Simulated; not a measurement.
# C2H3ClFNOSi at 11 levels of theory: results, times and hardware

C2H3ClFNOSi (SMILES C[Si](F)(Cl)N=C=O) has 10 atoms, and is taken here as neutral and with spin multiplicity 1. A run at the CCSD(T)/def2-TZVPP level (281 basis functions) took 14 s, on one NVIDIA H100 GPU and 2 threads of an AMD EPYC 7R13 (Zen 3).

Neighbour distances include: Si–Cl 2.04 Å, Si–F 1.59 Å, Si–N 1.69 Å, Si–C 1.83 Å. Single points, computed with an electronic-structure code. Each run used one NVIDIA H100 GPU and 2 threads of an AMD EPYC 7R13 (Zen 3).

| Method | Basis | Energy (hartree) | Correlation energy (hartree) | HOMO–LUMO gap (eV) | Dipole (D) | Wall time | Notes |
| --- | --- | --- | --- | --- | --- | --- | --- |
| LDA | def2-TZVPP (281 functions) | −1052.92440 | – | 6.74 | – | 7.5 s |  |
| revPBE-D4 | def2-TZVPP (281 functions) | −1057.66550 | – | 6.89 | – | 6.0 s |  |
| B97M-V | def2-TZVPP (281 functions) | −1057.63040 | – | 7.70 | – | 8.0 s |  |
| r²SCAN-D4 | def2-TZVPP (281 functions) | −1057.68345 | – | 7.51 | 2.39 | 5.5 s | also forces |
| HSE06-D4 | def2-TZVPP (281 functions) | −1057.25792 | – | 8.51 | – | 8.0 s |  |
| LC-ωPBE | def2-TZVPP (281 functions) | −1057.47063 | – | 14.35 | – | 4.9 s |  |
| PBE0-D4 | def2-TZVPP (281 functions) | −1057.28665 | – | 9.29 | – | 6.0 s |  |
| B2PLYP | def2-TZVPP (281 functions) | −1057.43068 | – | – | – | 12 s | 15 frozen orbitals |
| MP2 | def2-QZVPP (515 functions) | −1056.45663 | −1.39130 | – | – | 9.5 s | 15 frozen orbitals |
| RPA@PBE | def2-TZVPP (281 functions) | −1056.94366 | −1.99919 | – | – | 6.0 s | 15 frozen orbitals |
| CCSD(T) | def2-TZVPP (281 functions) | −1056.39643 | −1.36691 | – | – | 14 s | 15 frozen orbitals |

No ratio to LDA/def2-TZVPP is drawn for the higher levels, because of different settings or a GPU on a shared host.

The CCSD(T)/def2-TZVPP run was launched with `dft run in.yaml --threads 2 --pin off --events-out ev --progress --plain --max-ram 32768MiB --backend cuda --devices 0, --max-vram 18GiB`.

Each time is the wall time of a single run on a host shared with other jobs, which makes it rough. Other jobs may have used the GPU too. The times of the program are those of a development build of December 2026. Unless noted, its times include a search for a lower state from other starts. The results hold for the settings shown, and need not be converged.
